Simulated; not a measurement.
How long does r²SCAN take for NaZrCl3?

The system is a crystal of composition NaZrCl3. A run at the r²SCAN level (10 atoms, 4×4×10 k mesh) needed 40 s, on 1 thread of an Intel Xeon 6975P-C (Granite Rapids). Every run below took under a minute.

Starting cell: 10 atoms, space group Cmmm, edges of 8.530, 8.530 and 3.884 Å, angles of 90°, 90° and 110.2°, 26.53 Å³ per atom. Relaxation of cell and atoms, computed with an electronic-structure code. Settings: plane waves to 420 eV with PAW; a 2×2×3 k mesh; no spin polarisation. PBE took 16 s on 1 thread of an Intel Xeon 6975P-C (Granite Rapids). Result: relaxed volume 24.87 Å³/atom, no gap.

Another cell: 10 atoms, space group Cmmm, edges of 9.031, 9.031 and 3.364 Å, angles of 90°, 90° and 114.3°, 25.01 Å³ per atom. Single point with forces and stress, computed with an electronic-structure code. Settings: plane waves to 500 eV with PAW; a 4×4×10 k mesh; no spin polarisation. r²SCAN took 40 s on 1 thread of an Intel Xeon 6975P-C (Granite Rapids). Result: no gap, pressure −0.7 GPa, largest force 0.075 eV/Å.

The r²SCAN run was launched with:
    dft run input.yaml --threads 1 --pin off --max-ram 2560MiB --backend cpu --events-out ev --progress --plain --runs-dir out

Each time is the wall time of a single run on a shared host, where other jobs can slow it. The program was a development build of December 2026, and later builds may differ in speed. The 2×2×3 mesh is coarse, and a denser one would cost more. The results hold for the settings shown, and need not be converged.
